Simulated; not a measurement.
# The cost of calculations on GaSiNHCl2

GaSiNHCl2 (SMILES Cl[Si](Cl)[NH][Ga]) has 6 atoms, and is taken here as neutral and with spin multiplicity 2. A run at the CCSD(T)/def2-SVP level (105 basis functions) needed 17 s, on 2 threads of an Intel Xeon 6975P-C (Granite Rapids). Every run below took under a minute.

Neighbour distances: Ga–N 1.95 Å, Si–Cl 2.09 to 2.12 Å, Si–N 1.70 Å, N–H 1.02 Å. Single points, run with an electronic-structure code. Settings: unrestricted. Each one ran with 2 threads of an Intel Xeon 6975P-C (Granite Rapids).
- PBE0 (def2-TZVPD, 235 functions; also forces): 13 s; energy −3189.54434 hartree, dipole 2.62 D
- MP2 (def2-TZVPP, 219 functions; 25 frozen orbitals): 12 s; energy −3187.28145 hartree, correlation energy −0.87893 hartree
- CCSD(T) (def2-SVP, 105 functions; 25 frozen orbitals): 17 s; energy −3186.40899 hartree, correlation energy −0.74635 hartree

No ratio to PBE0/def2-TZVPD is drawn for MP2/def2-TZVPP or CCSD(T)/def2-SVP, since the runs differ in settings.

The CCSD(T)/def2-SVP run was launched with `dft run input.yaml --threads 2 --pin off --max-ram 4350MiB --events-out events.jsonl --progress --plain --runs-dir runs`.

Each time is the wall time of a single run on a host shared with other jobs, which makes it rough. The program was a development build of December 2026, and later builds may differ in speed. Unless noted, its times include a search for a lower state from other starts. The results hold for the settings shown, and need not be converged.
